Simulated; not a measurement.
# C2H5KOSn at 2 levels of theory: results, times and hardware

C2H5KOSn has 10 atoms, and is taken here as neutral and with spin multiplicity 1. A run at the r²SCAN-D4/def2-SVP level (117 basis functions) finished in 3.9 s, on 2 threads of an Arm Neoverse V1. Every run below took under ten seconds.

Neighbour distances include: K–Sn 3.30 Å, Sn–C 2.32 Å, K–O 2.22 Å, K–C 2.89 Å. Single points, computed with an electronic-structure code. Each one ran with 2 threads of an Arm Neoverse V1.
- r²SCAN-D4 (def2-SVP, 117 functions; no search from other starts; core potential): 3.9 s; energy −968.42622 hartree
- HF (STO-3G, 60 functions): 0.66 s; energy −6707.89217 hartree

No ratio is drawn from the two times, since the runs differ in settings.

The r²SCAN-D4/def2-SVP run was launched with `dft run input.yaml --threads 2 --pin off --max-ram 4350MiB --events-out events.jsonl --progress --plain --runs-dir runs`.

Times are wall-clock times, each measured once on a shared host, where other jobs can slow it. The times of the program are those of a development build of December 2026. Unless noted, its times include a search for a lower state from other starts. The results hold for the settings shown, and need not be converged.
